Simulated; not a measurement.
# The cost of calculations on B9

B9 has 9 atoms, and is taken here as neutral and with spin multiplicity 4, which need not be its ground state. A run at the CCSD(T)/def2-SVP level (126 basis functions) took 40 s, on 4 threads of an Arm Neoverse V2, building on an earlier run.

Neighbour distances: B–B 1.56 to 1.84 Å. Single points, run with an electronic-structure code. Settings: unrestricted; no search from other starts. Each one ran with 4 threads of an Arm Neoverse V2.

| Method | Basis | Energy (hartree) | Correlation energy (hartree) | Wall time | Notes |
| --- | --- | --- | --- | --- | --- |
| PBE-D4 | def2-TZVP (279 functions) | −223.07366 | – | 6.5 s | started from an earlier run |
| r²SCAN-D4 | def2-TZVP (279 functions) | −223.27728 | – | 14 s | started from an earlier run |
| HF | 6-31G (81 functions) | −221.68346 | – | 0.80 s |  |
| B3LYP-D4 | 6-31G (81 functions) | −223.28702 | – | 2.1 s |  |
| PBE0-D4 | def2-TZVP (279 functions) | −223.09894 | – | 12 s | started from an earlier run |
| r²SCANh-D4 | def2-TZVP (279 functions) | −223.26633 | – | 19 s | started from an earlier run |
| PBE-QIDH | def2-TZVP (279 functions) | −223.02116 | – | 18 s | 9 frozen orbitals; started from an earlier run |
| MP2 | def2-TZVP (279 functions) | −222.66320 | −0.81208 | 10 s | 9 frozen orbitals; started from an earlier run |
| CCSD(T) | def2-SVP (126 functions) | −222.40285 | −0.78509 | 40 s | 9 frozen orbitals; started from an earlier run |

No ratio to PBE-D4/def2-TZVP is drawn for the higher levels, because of different settings or a start from an earlier run. ⟨S²⟩ of the unrestricted determinant reaches 4.09, against 3.75 for a pure spin state.

Another geometry was used too. Neighbour distances: B–B 1.46 to 1.98 Å. The geometry need not be a minimum. Single point, run with an electronic-structure code. Settings: def2-mTZVP (171 functions); restricted open-shell; no search from other starts; density fitting. RPA@HF (9 frozen orbitals) took 14 s on 4 threads of an Arm Neoverse V2. Result: energy −222.52773 hartree, correlation energy −0.76996 hartree.

The CCSD(T)/def2-SVP run was launched with `dft run in.yaml --threads 4 --pin off --events-out ev --progress --plain --max-ram 4787MiB`.

Times are wall-clock times, each measured once on a shared host, where other jobs can slow it. The times of the program are those of a development build of December 2026. Results belong to these settings; their convergence is not shown here.
